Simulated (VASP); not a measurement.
# BaCuGe: results and run times by method

The system is a crystal of composition BaCuGe. A relaxation of cell and atoms at the r²SCAN level (3 atoms, 10×10×8 k mesh) took 53 min in VASP, with 1 MPI rank on an Intel Xeon Platinum 8481C (Sapphire Rapids).

Starting cell: 3 atoms, space group P-6m2, edges of 4.234, 4.234 and 5.046 Å, angles of 90°, 90° and 120°, 26.11 Å³ per atom. Relaxations of cell and atoms, computed with VASP 6.6.1. Settings: plane waves to 600 eV with PAW (Ba_sv, Cu, Ge_d); no spin polarisation.
- PBE (12×12×8 mesh): 5.5 min with 1 MPI rank on an Intel Xeon 6975P-C (Granite Rapids); relaxed volume 26.74 Å³/atom, no gap
- r²SCAN (10×10×8 mesh): 53 min with 1 MPI rank on an Intel Xeon Platinum 8481C (Sapphire Rapids); relaxed volume 26.19 Å³/atom, no gap

No cost ratio is given, since the runs differ in hardware and settings. The time of r²SCAN includes a first step with PBE, which took 3.1 min.

Each step of the r²SCAN run was launched with `mpirun -np 1 vasp_std > vasp.out`.

Times are wall-clock times, each measured once on a shared host, where other jobs can slow it. The results hold for the settings shown, and need not be converged.
